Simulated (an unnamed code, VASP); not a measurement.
What PBE and HSE06 cost for CuAs

The system is a crystal of composition CuAs. A run at the HSE06 level (2 atoms, 4×4×4 k mesh) finished in 6.4 min in VASP, with 1 MPI rank on an Intel Xeon Platinum 8375C (Ice Lake).

Cell: 2 atoms, space group Fm-3m, edges of 3.626 Å, angles of 60°, 16.85 Å³ per atom. Single point with fields on a grid, computed with VASP 6.6.1. Settings: plane waves to 520 eV with PAW (As, Cu); a 4×4×4 k mesh; no spin polarisation. HSE06 took 6.4 min with 1 MPI rank on an Intel Xeon Platinum 8375C (Ice Lake). Result: no gap, pressure −3.2 GPa.

The time of HSE06 includes a first step with PBE, which took 6.3 s.

The starting cell is the same as above. Relaxation of cell and atoms, computed with the unnamed code. Further output: DOS, Bader charges, populations and fields on a grid. Settings: plane waves to 420 eV with PAW; an 11×11×11 k mesh; no spin polarisation; started from an earlier run; PBE. Result: relaxed volume 16.31 Å³/atom, no gap.

Each step of the HSE06 run was launched with:
    mpirun -np 1 vasp_std > vasp.out

Times are wall-clock times, each measured once on a shared host, where other jobs can slow it. The unnamed code was a development build of December 2026. The 4×4×4 mesh is coarse, and a denser one would cost more. Results belong to these settings; their convergence is not shown here.
